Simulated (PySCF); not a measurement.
# What M06-2X and ωB97X cost for C4H7O

C4H7O has 12 atoms, and is taken here as neutral and with spin multiplicity 2. A run at the ωB97X-D3(BJ)/ma-def2-TZVP level (217 basis functions) needed 18 s in PySCF, on 1 thread of an Arm Neoverse V1. Every run below took under a minute.

Neighbour distances: C–O 1.47 Å, C–C 1.49 to 1.51 Å, O–H 0.95 Å, C–H 1.09 to 1.12 Å. Single point, run with PySCF 2.14.0 (with in-house routines). Settings: ma-def2-TZVP (217 functions); unrestricted; density fitting. ωB97X-D3(BJ) took 18 s on 1 thread of an Arm Neoverse V1. Result: energy −231.92658 hartree, dipole 1.13 D.

Another geometry was used too. Neighbour distances: C–O 1.36 Å, C–C 1.47 to 1.52 Å, O–H 0.96 Å, C–H 1.09 to 1.10 Å. Single point, run with PySCF 2.14.0 (with in-house routines). Settings: def2-TZVP (197 functions); unrestricted; density fitting. M06-2X took 33 s on 1 thread of an Arm Neoverse V1. Result: energy −231.75202 hartree, dipole 1.76 D.

Times are wall-clock times, each measured once on a shared host, where other jobs can slow it. Results belong to these settings; their convergence is not shown here.
